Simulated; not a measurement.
# PdH2 at 10 levels of theory: results, times and hardware

PdH2 has 3 atoms, and is taken here as neutral and with spin multiplicity 1. A run at the CCSDT(Q)/def2-TZVPP level (84 basis functions) took 7.0 s, on one NVIDIA H100 GPU and 2 threads of an AMD EPYC 7R13 (Zen 3).

Neighbour distances: Pd–H 1.51 Å. Single points, run with an electronic-structure code. Settings: def2-TZVPP (84 functions); core potential.

| Method | Energy (hartree) | Correlation energy (hartree) | HOMO–LUMO gap (eV) | Dipole (D) | Wall time | Hardware | Notes |
| --- | --- | --- | --- | --- | --- | --- | --- |
| PBE | −129.09175 | – | 2.80 | – | 0.86 s | 1 thread, AMD EPYC 7R13 (Zen 3) |  |
| r²SCAN | −129.11489 | – | – | 2.18 | 1.7 s | 1 thread, AMD EPYC 7R13 (Zen 3) | also forces |
| HF | −128.13393 | – | – | – | 2.7 s | 1 thread, AMD EPYC 7R13 (Zen 3) | unrestricted |
| B3LYP | −129.12080 | – | – | – | 1.1 s | 1 thread, AMD EPYC 7R13 (Zen 3) |  |
| PBE0 | −129.05472 | – | 4.92 | 2.31 | 1.1 s | 1 thread, AMD EPYC 7R13 (Zen 3) | also forces |
| ωB97M-V | −128.97703 | – | 8.53 | 2.54 | 4.6 s | 1 thread, AMD EPYC 7R13 (Zen 3) | also forces |
| B2PLYP | −128.88717 | – | – | – | 1.9 s | 1 thread, AMD EPYC 7R13 (Zen 3) | 4 frozen orbitals |
| RPA@PBE | −128.71100 | −0.59908 | – | – | 2.8 s | 1 thread, AMD EPYC 7R13 (Zen 3) | 4 frozen orbitals |
| CCSD(T) | −128.56779 | −0.43386 | – | – | 8.0 s | 1 thread, AMD EPYC 7R13 (Zen 3) | 4 frozen orbitals; also forces |
| CCSDT(Q) | −128.56761 | −0.43367 | – | – | 7.0 s | 1 × NVIDIA H100 + 2 threads, AMD EPYC 7R13 (Zen 3) | 4 frozen orbitals |

At the same numerical settings on the same kind of machine, CCSD(T) took about 4.8 times as long as r²SCAN. No ratio to r²SCAN is drawn for the other higher levels, because of different hardware or settings or possibly different loads on the hosts. CCSDT(Q) lies 0.18 millihartree above CCSD(T). A busy host probably lengthened the runs of HF, RPA@PBE and CCSDT(Q).

The CCSDT(Q) run was launched with `dft run in.yaml --threads 2 --pin off --events-out ev --progress --plain --max-ram 16896MiB --backend cuda --devices 0, --max-vram 18GiB`.

Times are wall-clock times, each measured once on a shared host, where other jobs can slow it. Other jobs may have used the GPU too. The times of the program are those of a development build of December 2026. Unless noted, its times include a search for a lower state from other starts. Results belong to these settings; their convergence is not shown here.
